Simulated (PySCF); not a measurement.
# What OPBE and PBE0 cost for AgBF3

AgBF3 has 5 atoms, and is taken here with a charge of +1 and with spin multiplicity 1. A run at the PBE0-D3(BJ)/def2-TZVP level (164 basis functions) needed 4.9 s in PySCF, on 1 thread of an Arm Neoverse V1.

Neighbour distances: Ag–F 2.33 Å, B–F 1.29 to 1.36 Å. Single points, run with PySCF 2.14.0 (with in-house routines). Settings: def2-TZVP (164 functions); density fitting; core potential. Each one ran with 1 thread of an Arm Neoverse V1.
- OPBE: 11 s; energy −471.52336 hartree, HOMO–LUMO gap 4.46 eV
- r²SCAN-D3(BJ): 15 s; energy −471.32040 hartree, HOMO–LUMO gap 4.70 eV
- BHandHLYP: 4.4 s; energy −471.21723 hartree, HOMO–LUMO gap 9.90 eV
- CAM-B3LYP-D3(BJ): 5.8 s; energy −471.30536 hartree, HOMO–LUMO gap 9.58 eV
- PBE0-D3(BJ): 4.9 s; energy −471.09180 hartree, HOMO–LUMO gap 7.12 eV

With matching settings and hardware, PBE0-D3(BJ) took about 0.44 times as long as OPBE. A ratio under one can come from fewer iterations or a quieter host. No ratio to OPBE is drawn for r²SCAN-D3(BJ), since the runs differ in settings.

Times are wall-clock times, each measured once on a host shared with other jobs, which makes it rough. Results belong to these settings; their convergence is not shown here.
